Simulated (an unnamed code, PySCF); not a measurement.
# What PBE0 cost for C4H13NSi

C4H13NSi (SMILES CCNCC[SiH3]) has 19 atoms, and is taken here as neutral and with spin multiplicity 1. An NMR calculation at the PBE0/pcSseg-1 level (174 basis functions) needed 51 s in PySCF, on 1 thread of an Intel Xeon at 2.5 GHz.

Neighbour distances include: Si–C 1.90 Å, C–N 1.45 Å, C–C 1.52 to 1.54 Å, Si–H 1.46 to 1.47 Å. NMR calculation, run with PySCF 2.14.0 (with in-house routines). Settings: pcSseg-1 (174 functions); density fitting. PBE0 took 51 s on 1 thread of an Intel Xeon at 2.5 GHz. Result: mean C shielding 155.5 ppm, mean H shielding 29.57 ppm, HOMO–LUMO gap 7.15 eV.

Neighbour distances at the start include: Si–C 1.87 Å, C–N 1.36 to 1.49 Å, C–C 1.54 to 1.56 Å, Si–H 1.47 to 1.48 Å. Geometry optimisation, run with the unnamed code. Settings: 6-31G* (120 functions), PBE. Result: energy −504.00059 hartree, dipole 1.30 D.

Times are wall-clock times, each measured once on a host shared with other jobs, which makes it rough. The unnamed code was a development build of December 2026. Results belong to these settings; their convergence is not shown here.
